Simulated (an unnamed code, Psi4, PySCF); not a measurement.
# CaH: results and run times by method

CaH has 2 atoms, and is taken here with a charge of +1 and with spin multiplicity 1.

Neighbour distances: Ca–H 1.99 Å. Single points, computed with the unnamed code.

| Method | Basis | Energy (hartree) | Correlation energy (hartree) | HOMO–LUMO gap (eV) | Wall time | Hardware | Notes |
| --- | --- | --- | --- | --- | --- | --- | --- |
| PBE | def2-TZVPP (50 functions) | −677.69073 | – | 2.64 | 1.8 s | 1 thread, Arm Neoverse V1 |  |
| revPBE | def2-TZVPP (50 functions) | −677.81898 | – | 2.63 | 1.8 s | 1 thread, Arm Neoverse V1 |  |
| r²SCAN | def2-TZVPP (50 functions) | −677.87945 | – | 3.61 | 3.9 s | 1 thread, Arm Neoverse V1 |  |
| HF | def2-TZVPP (50 functions) | −677.10159 | – | 8.78 | 0.59 s | 1 thread, Arm Neoverse V1 |  |
| B3LYP | def2-TZVPP (50 functions) | −677.93727 | – | 3.89 | 2.1 s | 1 thread, Arm Neoverse V1 |  |
| HSE06 | def2-TZVPP (50 functions) | −677.72938 | – | 3.62 | 2.2 s | 1 thread, Arm Neoverse V1 |  |
| ωB97M-V | def2-TZVPP (50 functions) | −677.88469 | – | 7.75 | 17 s | 1 thread, Arm Neoverse V1 |  |
| B2PLYP | def2-TZVPP (50 functions) | −677.76623 | – | – | 2.7 s | 1 thread, Arm Neoverse V1 | 5 frozen orbitals |
| MP2 | def2-TZVPP (50 functions) | −677.29758 | −0.19599 | – | 0.63 s | 1 thread, Arm Neoverse V1 | 5 frozen orbitals |
| RPA@PBE | def2-TZVPP (50 functions) | −677.42147 | −0.33452 | – | 3.9 s | 1 thread, Arm Neoverse V1 | 5 frozen orbitals |
| CCSD(T) | def2-TZVPP (50 functions) | −677.32542 | −0.22383 | – | 1.2 s | 1 thread, Arm Neoverse V1 | 5 frozen orbitals |
| CCSDT | 3-21G (19 functions) | −673.75444 | −0.02492 | – | 0.30 s | 1 thread, Intel Xeon 6975P-C (Granite Rapids) | 5 frozen orbitals |
| CCSDT(Q) | 3-21G (19 functions) | −673.75444 | −0.02492 | – | 0.44 s | 1 thread, Intel Xeon 6975P-C (Granite Rapids) | 5 frozen orbitals |
| CCSDTQ | 3-21G (19 functions) | −673.75444 | −0.02492 | – | 3.3 s | 1 thread, Intel Xeon 6975P-C (Granite Rapids) | 5 frozen orbitals |
| full CI | 3-21G (19 functions) | −673.75444 | – | – | 2.5 s | 1 thread, Intel Xeon 6975P-C (Granite Rapids) | 5 frozen orbitals |

At the same numerical settings on the same kind of machine, r²SCAN/def2-TZVPP took about 2.1 times as long as PBE/def2-TZVPP, ωB97M-V/def2-TZVPP about 9.2 times and B2PLYP/def2-TZVPP about 1.5 times. No ratio to PBE/def2-TZVPP is drawn for some of the others, because of different hardware or settings, searches for a lower state or a very short run. MP2/def2-TZVPP gives 88 % of the correlation energy of CCSD(T)/def2-TZVPP.

The geometry is the same as above. Single points, computed with Psi4 1.11. Settings: def2-TZVPP (50 functions). Each run used 1 thread of an Intel Xeon at 2.5 GHz (Skylake/Cascade Lake).

| Method | Energy (hartree) | Correlation energy (hartree) | HOMO–LUMO gap (eV) | Notes |
| --- | --- | --- | --- | --- |
| SVWN5 | −676.06000 | – | 2.69 | also forces |
| r²SCAN | −677.87970 | – | 3.61 | also forces |
| HF | −677.10159 | – | 8.78 | also forces |
| HSE06 | −677.75892 | – | 3.62 | also forces |
| DSD-PBEP86 | −677.54136 | – | – | 5 frozen orbitals; density fitting for correlation |
| MP2 | −677.29758 | −0.19599 | – | 5 frozen orbitals |
| MP3 | −677.31943 | −0.21784 | – | 5 frozen orbitals |
| CCSD(T) | −677.32542 | −0.22383 | – | 5 frozen orbitals |

MP2 gives 88 % of the correlation energy of CCSD(T).

Neighbour distances at the start: Ca–H 1.88 Å. Geometry optimisations, computed with the unnamed code. Settings: def2-TZVPP (50 functions). Hardware for each run: 1 thread of an Arm Neoverse V2.

| Method | Energy (hartree) | Wall time | Notes |
| --- | --- | --- | --- |
| PBE-D4 | −677.69292 | 2.6 s |  |
| r²SCAN-D4 | −677.88135 | 5.2 s |  |
| B3LYP-D4 | −677.93987 | 3.2 s |  |
| B2PLYP | −677.76743 | 11 s | 5 frozen orbitals |

No ratio to PBE-D4 is drawn for r²SCAN-D4, B3LYP-D4 or B2PLYP, because of possibly different numbers of steps.

Neighbour distances: Ca–H 1.99 Å. Single points, run with PySCF 2.14.0. Settings: def2-TZVPP (50 functions).

| Method | Energy (hartree) | Correlation energy (hartree) | HOMO–LUMO gap (eV) | Hardware | Notes |
| --- | --- | --- | --- | --- | --- |
| PBE | −677.69073 | – | 2.64 | 1 thread, Arm Neoverse V1 |  |
| r²SCAN | −677.87947 | – | 3.61 | 1 thread, Arm Neoverse V1 |  |
| PBE0 | −677.73795 | – | 4.37 | 1 thread, Arm Neoverse V1 |  |
| B2PLYP | −677.76623 | – | – | 1 thread, Arm Neoverse V1 | 5 frozen orbitals |
| CCSD(T) | −677.32542 | −0.22383 | – | 1 thread, Arm Neoverse V1 | 5 frozen orbitals |
| CCSDT(Q) | −677.32602 | −0.22443 | – | 1 thread, Arm Neoverse N1 | 5 frozen orbitals |

No ratio to PBE is drawn for the higher levels, because of different hardware or a very short run. CCSDT(Q) lies 0.60 millihartree below CCSD(T).

The CCSDT(Q)/def2-TZVPP run was launched with `OMP_NUM_THREADS=1 python run.py`.

Times are wall-clock times, each measured once on a host shared with other jobs, which makes it rough. The times of the unnamed code are those of a development build of December 2026. Unless noted, its times include a search for a lower state from other starts. The results hold for the settings shown, and need not be converged.
